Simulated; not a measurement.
# GaGeHOCl2: results and run times by method

GaGeHOCl2 has 6 atoms, and is taken here as neutral and with spin multiplicity 1. A run at the r²SCAN-D4/def2-SVP level (119 basis functions) finished in 2.0 s, on 2 threads of an Intel Xeon 6975P-C (Granite Rapids). Every run below took under ten seconds.

Neighbour distances: Ge–Cl 2.20 Å, Ga–O 1.81 Å, O–H 0.96 Å. No bond of normal length joins GeCl2 and GaHO, which come within 2.43 Å. Single points, run with an electronic-structure code. Hardware for each run: 2 threads of an Intel Xeon 6975P-C (Granite Rapids).
- r²SCAN-D4 (def2-SVP, 119 functions; no search from other starts): 2.0 s; energy −4997.25966 hartree, HOMO–LUMO gap 3.79 eV
- HF (STO-3G, 60 functions): 2.6 s; energy −4936.29771 hartree

No cost ratio is given, since the runs differ in settings.

The r²SCAN-D4/def2-SVP run was launched with `dft run input.yaml --threads 2 --pin off --max-ram 4350MiB --events-out events.jsonl --progress --plain --runs-dir runs`.

Each time is the wall time of a single run on a host shared with other jobs, which makes it rough. The times of the program are those of a development build of December 2026. Unless noted, its times include a search for a lower state from other starts. The results hold for the settings shown, and need not be converged.
